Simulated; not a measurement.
# How long does r²SCAN take for Li2Zr2O5?

The system is a crystal of composition Li2Zr2O5. A run at the r²SCAN level (18 atoms, 5×5×3 k mesh) took 83 s, on 1 thread of an AMD EPYC 7R43 (Zen 3).

Cell: 18 atoms, space group C2/c, edges of 5.631, 5.631 and 7.608 Å, angles of 108.1°, 108.1° and 72°, 11.77 Å³ per atom. Single points with forces, stress, populations and field gradients, run with an electronic-structure code. Settings: a 5×5×3 k mesh; no spin polarisation. Each one ran with 1 thread of an AMD EPYC 7R43 (Zen 3).
- PBE (plane waves to 420 eV with PAW): 39 s; gap 3.74 eV, pressure −3.1 GPa, largest force 0.155 eV/Å
- r²SCAN (plane waves to 500 eV with PAW; also fields on a grid): 83 s; gap 4.23 eV, pressure −6.2 GPa, largest force 0.195 eV/Å

No cost ratio is given, since the runs differ in settings.

The r²SCAN run was launched with `dft run input.yaml --threads 1 --pin off --max-ram 2560MiB --backend cpu --events-out ev --progress --plain --runs-dir out`.

Each time is the wall time of a single run on a shared host, where other jobs can slow it. The program was a development build of December 2026, and later builds may differ in speed. Gaps are read on the k mesh, which can miss the band edges. The results hold for the settings shown, and need not be converged.
